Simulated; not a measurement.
# CH6NOSbSi at 8 levels of theory: results, times and hardware

CH6NOSbSi (SMILES C=[N][SbH][SiH2]O) has 11 atoms, and is taken here as neutral and with spin multiplicity 1. A run at the CCSD(T)/def2-TZVPP level (269 basis functions) finished in 5.8 min, on 4 threads of an Arm Neoverse V2.

Neighbour distances include: Si–Sb 2.59 Å, Sb–N 2.07 Å, Si–O 1.65 Å, C–N 1.26 Å. Single points, computed with an electronic-structure code. Settings: core potential. Each one ran with 4 threads of an Arm Neoverse V2.

| Method | Basis | Energy (hartree) | Correlation energy (hartree) | HOMO–LUMO gap (eV) | Dipole (D) | Wall time | Notes |
| --- | --- | --- | --- | --- | --- | --- | --- |
| PBE-D4 | def2-TZVPP (269 functions) | −701.18402 | – | 3.66 | 2.45 | 3.2 s | also forces |
| r²SCAN-D4 | def2-TZVPP (269 functions) | −701.50604 | – | 4.11 | 2.61 | 4.8 s | also forces |
| B3LYP-D4 | def2-TZVPP (269 functions) | −701.65397 | – | 5.34 | 2.63 | 5.5 s | also forces |
| PBE0-D4 | def2-TZVPP (269 functions) | −701.22465 | – | 5.75 | – | 3.5 s |  |
| ωB97X-V | def2-TZVPP (269 functions) | −701.40593 | – | 9.99 | – | 9.0 s |  |
| B2PLYP | def2-TZVPP (269 functions) | −701.07134 | – | – | – | 7.5 s | 12 frozen orbitals |
| MP2 | def2-QZVPP (503 functions) | −700.34925 | −1.37180 | – | – | 27 s | 12 frozen orbitals |
| CCSD(T) | def2-TZVPP (269 functions) | −700.10471 | −1.14672 | – | – | 5.8 min | 12 frozen orbitals |

On like hardware and at like settings, r²SCAN-D4/def2-TZVPP took about 1.5 times as long as PBE-D4/def2-TZVPP, and B3LYP-D4/def2-TZVPP about 1.7 times. No ratio to PBE-D4/def2-TZVPP is drawn for the other higher levels, since the runs differ in settings.

The CCSD(T)/def2-TZVPP run was launched with `dft run in.yaml --threads 4 --pin off --events-out ev --progress --plain --max-ram 10444MiB`.

Times are wall-clock times, each measured once on a host shared with other jobs, which makes it rough. The times of the program are those of a development build of December 2026. Unless noted, its times include a search for a lower state from other starts. The results hold for the settings shown, and need not be converged.
